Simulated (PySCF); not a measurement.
How long does PBE0 take for C6H10N2Si?

C6H10N2Si (SMILES [SiH3]NNc1ccccc1) has 19 atoms, and is taken here as neutral and with spin multiplicity 1. An NMR calculation at the PBE0/pcSseg-1 level (210 basis functions) took 39 s in PySCF, on 1 thread of an Arm Neoverse V1. Every run below took under a minute.

Neighbour distances include: Si–N 1.74 Å, N–N 1.37 Å, C–N 1.39 Å, C–C 1.39 to 1.41 Å. NMR calculations, computed with PySCF 2.14.0 (with in-house routines). Settings: pcSseg-1 (210 functions); density fitting. Each one ran with 1 thread of an Arm Neoverse V1.

Method   Mean C shielding (ppm)  Mean H shielding (ppm)  HOMO–LUMO gap (eV)  Wall time  Notes
PBE0     55.1                    25.55                   5.74                39 s       continuum solvent, tetrahydrofuran
ωB97X-D  54.0                    25.85                   9.27                53 s

No cost ratio is given, since the runs differ in settings.

Each time is the wall time of a single run on a shared host, where other jobs can slow it. Results belong to these settings; their convergence is not shown here.
